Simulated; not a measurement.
# C7H6O at 2 levels of theory: results, times and hardware

C7H6O (SMILES O=Cc1ccccc1) has 14 atoms, and is taken here as neutral and with spin multiplicity 3, which need not be its ground state. A run at the B3LYP-D4/def2-TZVP level (284 basis functions) needed 29 s, on 4 threads of an Arm Neoverse V1. Every run below took under a minute.

Neighbour distances: C–O 1.21 Å, C–C 1.38 to 1.48 Å, C–H 1.08 to 1.11 Å. Single point with forces, run with an electronic-structure code. Settings: def2-TZVP (284 functions); unrestricted. B3LYP-D4 took 29 s on 4 threads of an Arm Neoverse V1. Result: energy −345.61060 hartree, dipole 1.13 D.

Another geometry was used too. Neighbour distances: C–O 1.20 Å, C–C 1.38 to 1.47 Å, C–H 1.08 to 1.11 Å. Single point, computed with an electronic-structure code. Settings: def2-SVP (142 functions); unrestricted; no search from other starts. r²SCAN-D4 took 4.5 s on 4 threads of an Arm Neoverse V2. Result: energy −345.01141 hartree.

The B3LYP-D4/def2-TZVP run was launched with `dft run input.yaml --threads 4 --pin off --max-ram 11264MiB --backend cpu --events-out ev --progress --plain --runs-dir out`.

Times are wall-clock times, each measured once on a host shared with other jobs, which makes it rough. The program was a development build of December 2026, and later builds may differ in speed. Unless noted, its times include a search for a lower state from other starts. Results belong to these settings; their convergence is not shown here.
